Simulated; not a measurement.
# The cost of calculations on CH3SSi

CH3SSi has 6 atoms, and is taken here as neutral and with spin multiplicity 2. A run at the CCSD(T)/def2-TZVPP level (157 basis functions) finished in 65 s, on 2 threads of an Arm Neoverse V1.

Neighbour distances: C–S 1.65 Å, Si–C 1.67 Å, S–H 1.35 Å, Si–H 1.48 Å. Single points, computed with an electronic-structure code. Settings: def2-TZVPP (157 functions); unrestricted. Each run used 2 threads of an Arm Neoverse V1.

| Method | Energy (hartree) | Correlation energy (hartree) | Wall time | Notes |
| --- | --- | --- | --- | --- |
| PBE-D4 | −727.14216 | – | 2.6 s |  |
| r²SCAN-D4 | −727.43391 | – | 8.0 s |  |
| B3LYP-D4 | −727.55815 | – | 4.4 s |  |
| PBE0-D4 | −727.20041 | – | 4.9 s |  |
| ωB97M-V | −727.43910 | – | 14 s |  |
| CCSD(T) | −726.49361 | −0.49232 | 65 s | 11 frozen orbitals |

No ratio to PBE-D4 is drawn for the higher levels, because of different settings or searches for a lower state. ⟨S²⟩ of the unrestricted determinant reaches 1.12, against 0.75 for a pure spin state. The T1 diagnostic reaches 0.054, so coupled cluster is less dependable here than usual.

The CCSD(T) run was launched with `dft run in.yaml --threads 2 --pin off --events-out ev --progress --plain --max-ram 4352MiB`.

Times are wall-clock times, each measured once on a host shared with other jobs, which makes it rough. The program was a development build of December 2026, and later builds may differ in speed. Unless noted, its times include a search for a lower state from other starts. The results hold for the settings shown, and need not be converged.
